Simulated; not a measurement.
# CH4N2OSi at 11 levels of theory: results, times and hardware

CH4N2OSi (SMILES N#CN[SiH2]O) has 9 atoms, and is taken here as neutral and with spin multiplicity 1. A run at the CCSD(T)/def2-TZVPP level (222 basis functions) finished in 43 s, on 2 threads of an AMD EPYC 9R45 (Zen 5).

Neighbour distances include: Si–O 1.63 Å, Si–N 1.75 Å, C–N 1.16 to 1.33 Å, Si–H 1.47 to 1.48 Å. Single points, run with an electronic-structure code. Hardware for each run: 2 threads of an AMD EPYC 9R45 (Zen 5).

| Method | Basis | Energy (hartree) | Correlation energy (hartree) | HOMO–LUMO gap (eV) | Dipole (D) | Wall time | Notes |
| --- | --- | --- | --- | --- | --- | --- | --- |
| LDA | def2-TZVPP (222 functions) | −511.94067 | – | 5.55 | – | 0.65 s |  |
| revPBE-D4 | def2-TZVPP (222 functions) | −514.77913 | – | 5.59 | – | 1.0 s |  |
| B97M-V | def2-TZVPP (222 functions) | −514.77387 | – | 6.06 | – | 3.4 s |  |
| r²SCAN-D4 | def2-TZVPP (222 functions) | −514.74532 | – | 6.29 | 3.50 | 2.0 s | also forces |
| HSE06-D4 | def2-TZVPP (222 functions) | −514.49932 | – | 7.00 | – | 1.6 s |  |
| PBE0-D4 | def2-TZVPP (222 functions) | −514.51708 | – | 7.78 | – | 1.4 s |  |
| r²SCAN0-D4 | def2-TZVPP (222 functions) | −514.70744 | – | 8.27 | – | 2.3 s |  |
| B2PLYP | def2-TZVPP (222 functions) | −514.61323 | – | – | – | 2.8 s | 9 frozen orbitals |
| MP2 | def2-QZVPP (418 functions) | −514.05269 | −0.96756 | – | – | 9.5 s | 9 frozen orbitals |
| RPA@PBE | def2-TZVPP (222 functions) | −514.42778 | −1.42094 | – | – | 2.3 s | 9 frozen orbitals |
| CCSD(T) | def2-TZVPP (222 functions) | −514.02640 | −0.96072 | – | – | 43 s | 9 frozen orbitals |

At the same numerical settings on the same kind of machine, B2PLYP/def2-TZVPP took about 2.8 times as long as revPBE-D4/def2-TZVPP, RPA@PBE/def2-TZVPP about 2.3 times and CCSD(T)/def2-TZVPP about 43 times. No ratio to revPBE-D4/def2-TZVPP is drawn for r²SCAN-D4/def2-TZVPP or MP2/def2-QZVPP, since the runs differ in settings.

The CCSD(T)/def2-TZVPP run was launched with `dft run in.yaml --threads 2 --pin off --events-out ev --progress --plain --max-ram 4352MiB`.

Times are wall-clock times, each measured once on a host shared with other jobs, which makes it rough. The program was a development build of December 2026, and later builds may differ in speed. Unless noted, its times include a search for a lower state from other starts. The results hold for the settings shown, and need not be converged.
